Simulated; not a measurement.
# The cost of calculations on B2H3OF

B2H3OF has 7 atoms, and is taken here as neutral and with spin multiplicity 1. A run at the CCSD(T)/def2-TZVPP level (166 basis functions) needed 33 s, on 2 threads of an Arm Neoverse V2. Every run below took under a minute.

Neighbour distances include: B–F 1.35 Å, B–O 1.48 Å, B–B 1.63 Å, O–H 0.96 to 0.98 Å. Single points, computed with an electronic-structure code. Settings: def2-TZVPP (166 functions). Hardware for each run: 2 threads of an Arm Neoverse V2.
- PBE-D4: 1.4 s; energy −226.31185 hartree
- r²SCAN-D4: 2.7 s; energy −226.45178 hartree
- B3LYP-D4: 1.6 s; energy −226.58717 hartree
- PBE0-D4: 1.6 s; energy −226.31935 hartree, HOMO–LUMO gap 2.87 eV
- ωB97M-V: 6.0 s; energy −226.49203 hartree
- CCSD(T) (4 frozen orbitals): 33 s; energy −226.14986 hartree, correlation energy −0.73734 hartree

With matching settings and hardware, r²SCAN-D4 took about 1.9 times as long as PBE-D4, ωB97M-V about 4.3 times and CCSD(T) about 23 times.

The CCSD(T) run was launched with `dft run in.yaml --threads 2 --pin off --events-out ev --progress --plain --max-ram 4352MiB`.

Times are wall-clock times, each measured once on a shared host, where other jobs can slow it. The times of the program are those of a development build of December 2026. Unless noted, its times include a search for a lower state from other starts. The results hold for the settings shown, and need not be converged.
